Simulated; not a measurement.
# C2H5BrOSi: results and run times by method

C2H5BrOSi has 10 atoms, and is taken here as neutral and with spin multiplicity 1. A run at the CCSD(T)/def2-TZVPP level (253 basis functions) took 4.4 min, on 4 threads of an Arm Neoverse V1. Every run below took under five minutes.

Neighbour distances include: Si–Br 2.22 Å, Si–O 1.65 Å, Si–C 1.86 to 2.26 Å, C–O 1.45 Å. Single points, computed with an electronic-structure code. Hardware for each run: 4 threads of an Arm Neoverse V1.

| Method | Basis | Energy (hartree) | Correlation energy (hartree) | HOMO–LUMO gap (eV) | Dipole (D) | Wall time | Notes |
| --- | --- | --- | --- | --- | --- | --- | --- |
| PBE-D4 | def2-TZVPP (253 functions) | −3017.51929 | – | 5.90 | 2.31 | 3.1 s | also forces |
| r²SCAN-D4 | def2-TZVPP (253 functions) | −3018.11300 | – | 6.57 | 2.40 | 6.5 s | also forces |
| B3LYP-D4 | def2-TZVPP (253 functions) | −3018.29902 | – | 7.73 | 2.42 | 6.5 s | also forces |
| PBE0-D4 | def2-TZVPP (253 functions) | −3017.64884 | – | 8.16 | – | 4.0 s |  |
| ωB97X-V | def2-TZVPP (253 functions) | −3017.90936 | – | 12.54 | – | 10 s |  |
| B2PLYP | def2-TZVPP (253 functions) | −3017.61009 | – | – | – | 7.5 s | 17 frozen orbitals |
| MP2 | def2-QZVPP (480 functions) | −3016.39999 | −1.32989 | – | – | 30 s | 17 frozen orbitals |
| CCSD(T) | def2-TZVPP (253 functions) | −3016.03786 | −1.03349 | – | – | 4.4 min | 17 frozen orbitals |

At the same numerical settings on the same kind of machine, r²SCAN-D4/def2-TZVPP took about 2.1 times as long as PBE-D4/def2-TZVPP, and B3LYP-D4/def2-TZVPP about 2.1 times. No ratio to PBE-D4/def2-TZVPP is drawn for the other higher levels, since the runs differ in settings.

The CCSD(T)/def2-TZVPP run was launched with `dft run in.yaml --threads 4 --pin off --events-out ev --progress --plain --max-ram 10444MiB`.

Each time is the wall time of a single run on a shared host, where other jobs can slow it. The times of the program are those of a development build of December 2026. Unless noted, its times include a search for a lower state from other starts. The results hold for the settings shown, and need not be converged.
